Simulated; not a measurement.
# How long does r²SCAN take for C4H2Cl2F2?

C4H2Cl2F2 (SMILES C#CC(F)(Cl)C(F)Cl) has 10 atoms, and is taken here as neutral and with spin multiplicity 1. A run at the r²SCAN-D4/def2-SVP level (130 basis functions) needed 3.3 s, on 2 threads of an Intel Xeon at 2.7 GHz. Every run below took under ten seconds.

Neighbour distances: C–Cl 1.78 to 1.81 Å, C–F 1.35 to 1.36 Å, C–C 1.20 to 1.54 Å, C–H 1.05 to 1.10 Å. Single points, run with an electronic-structure code. Each one ran with 2 threads of an Intel Xeon at 2.7 GHz.

| Method | Basis | Energy (hartree) | Wall time | Notes |
| --- | --- | --- | --- | --- |
| r²SCAN-D4 | def2-SVP (130 functions) | −1272.83167 | 3.3 s | no search from other starts |
| HF | STO-3G (50 functions) | −1255.91086 | 0.47 s |  |

No ratio is drawn from the two times, since the runs differ in settings.

The r²SCAN-D4/def2-SVP run was launched with `dft run input.yaml --threads 2 --pin off --max-ram 4350MiB --events-out events.jsonl --progress --plain --runs-dir runs`.

Times are wall-clock times, each measured once on a host shared with other jobs, which makes it rough. The program was a development build of December 2026, and later builds may differ in speed. Unless noted, its times include a search for a lower state from other starts. The results hold for the settings shown, and need not be converged.
